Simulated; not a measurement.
# How long does r²SCAN take for YPt?

The system is a crystal of composition YPt. A relaxation of cell and atoms at the r²SCAN level (2 atoms, 6×6×6 k mesh) needed 16 s, on 1 thread of an Arm Neoverse V1.

Starting cell: 2 atoms, space group Pm-3m, edges of 3.551 Å, angles of 90°, 22.39 Å³ per atom. Relaxations of cell and atoms, run with an electronic-structure code. Settings: a 6×6×6 k mesh; no spin polarisation.
- PBE (plane waves to 420 eV with PAW): 4.3 s on 1 thread of an Arm Neoverse V2; relaxed volume 21.36 Å³/atom, no gap
- r²SCAN (plane waves to 500 eV with PAW): 16 s on 1 thread of an Arm Neoverse V1; relaxed volume 21.05 Å³/atom, no gap

No cost ratio is given, since the runs differ in hardware and settings.

The r²SCAN run was launched with `dft run input.yaml --threads 1 --pin off --max-ram 3072MiB --backend cpu --events-out ev --progress --plain --runs-dir out`.

Times are wall-clock times, each measured once on a host shared with other jobs, which makes it rough. The program was a development build of December 2026, and later builds may differ in speed. The results hold for the settings shown, and need not be converged.
